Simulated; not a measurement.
# CHGeSi: results and run times by method

CHGeSi has 4 atoms, and is taken here as neutral and with spin multiplicity 4, which need not be its ground state. A run at the CCSDT(Q)/cc-pVDZ level (64 basis functions) finished in 4.1 min, on 1 thread of an Intel Xeon at 2.5 GHz. Every run below took under five minutes.

Neighbour distances: Ge–Si 2.32 Å, Si–C 1.68 Å, C–H 1.08 Å. Single points, computed with an electronic-structure code. Settings: cc-pVDZ (64 functions); unrestricted. Each one ran with 1 thread of an Intel Xeon at 2.5 GHz.

| Method | Energy (hartree) | Correlation energy (hartree) | Wall time | Notes |
| --- | --- | --- | --- | --- |
| LDA | −2400.29626 | – | 14 s |  |
| PBE | −2404.47569 | – | 16 s |  |
| r²SCAN | −2404.92805 | – | 30 s |  |
| HF | −2402.56684 | – | 14 s |  |
| B3LYP | −2405.04832 | – | 27 s |  |
| PBE0 | −2404.55392 | – | 18 s |  |
| ωB97M-V | −2404.83217 | – | 32 s |  |
| B2PLYP | −2404.39568 | – | 15 s | 20 frozen orbitals |
| MP2 | −2402.80753 | −0.24069 | 23 s | 15 frozen orbitals |
| RPA@PBE | −2402.97585 | −0.45239 | 22 s | 20 frozen orbitals |
| CCSD(T) | −2402.85129 | −0.28445 | 80 s | 20 frozen orbitals |
| CCSDT(Q) | −2402.85536 | −0.28852 | 4.1 min | 20 frozen orbitals |

No ratio to PBE is drawn for the higher levels, because of different settings or searches for a lower state. ⟨S²⟩ of the unrestricted determinant reaches 4.04, against 3.75 for a pure spin state. CCSDT(Q) lies 4.07 millihartree below CCSD(T). The T1 diagnostic reaches 0.053, so coupled cluster is less dependable here than usual. A busy host probably lengthened several of these runs.

The CCSDT(Q) run was launched with `dft run in.yaml --threads 1 --pin off --events-out ev --progress --plain --max-ram 2393MiB`.

Times are wall-clock times, each measured once on a shared host, where other jobs can slow it. The program was a development build of December 2026, and later builds may differ in speed. Unless noted, its times include a search for a lower state from other starts. The results hold for the settings shown, and need not be converged.
